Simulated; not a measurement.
# SnH5O3Cl at 2 levels of theory: results, times and hardware

SnH5O3Cl has 10 atoms, and is taken here as neutral and with spin multiplicity 1. A geometry optimisation at the PBE0-D4/def2-SVP level (111 basis functions) finished in 54 s, on 4 threads of an Arm Neoverse V2.

Neighbour distances at the start: Sn–Cl 2.34 Å, Sn–O 1.96 to 1.97 Å, Sn–H 1.73 Å, O–H 0.96 to 0.98 Å. No bond of normal length joins SnH3O2Cl and H2O, which come within 1.87 Å. Geometry optimisation, computed with an electronic-structure code. Settings: def2-SVP (111 functions); core potential. PBE0-D4 took 54 s on 4 threads of an Arm Neoverse V2. Result: energy −902.54104 hartree, dipole 3.84 D.

Neighbour distances at the start: Sn–Cl 2.39 Å, Sn–O 2.01 to 2.02 Å, Sn–H 1.74 Å, O–H 0.98 to 0.99 Å. No bond of normal length joins SnH3O2Cl and H2O, which come within 1.87 Å. Geometry optimisation, computed with an electronic-structure code. Settings: def2-SVP (111 functions); core potential. BLYP took 17 s on 2 threads of an Intel Xeon 6975P-C (Granite Rapids). Result: energy −902.81258 hartree, dipole 2.15 D.

The PBE0-D4 run was launched with `dft run input.yaml --threads 4 --pin off --max-ram 5120MiB --backend cpu --events-out ev --progress --plain --runs-dir out`.

Times are wall-clock times, each measured once on a shared host, where other jobs can slow it. The times of the program are those of a development build of December 2026. Unless noted, its times include a search for a lower state from other starts. Results belong to these settings; their convergence is not shown here.
